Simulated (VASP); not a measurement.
How long does HSE06 take for SrGeSi?

The system is a crystal of composition SrGeSi. A run at the HSE06 level (6 atoms, 3×3×1 k mesh) took 7.7 min in VASP, with 1 MPI rank on an Intel Xeon Platinum 8481C (Sapphire Rapids). Every run below took under ten minutes.

Cell: 6 atoms, space group P4/nmm, edges of 4.395, 4.395 and 7.512 Å, angles of 90°, 24.18 Å³ per atom. Single points with forces and stress, computed with VASP 6.6.1. Settings: no spin polarisation.

Method  Basis                          k mesh  Gap (eV)  Pressure (GPa)  Largest force (eV/Å)  Wall time  Hardware                                                 Notes
PBE     PAW (Ge_d, Si, Sr_sv), 500 eV  8×8×5   none      16.0            5.663                 2.0 min    1 MPI rank, AMD EPYC (Zen 5)                             also fields on a grid
HSE06   PAW (Ge_d, Si, Sr_sv), 410 eV  3×3×1   none      15.9            6.146                 7.7 min    1 MPI rank, Intel Xeon Platinum 8481C (Sapphire Rapids)

No cost ratio is given, since the runs differ in hardware and settings. The forces show that the atoms are well away from equilibrium. The time of HSE06 includes a first step with PBE, which took 31 s.

Each step of the HSE06 run was launched with:
    mpirun -np 1 vasp_std > vasp.out

Each time is the wall time of a single run on a shared host, where other jobs can slow it. The 3×3×1 mesh is coarse, and a denser one would cost more. Results belong to these settings; their convergence is not shown here.
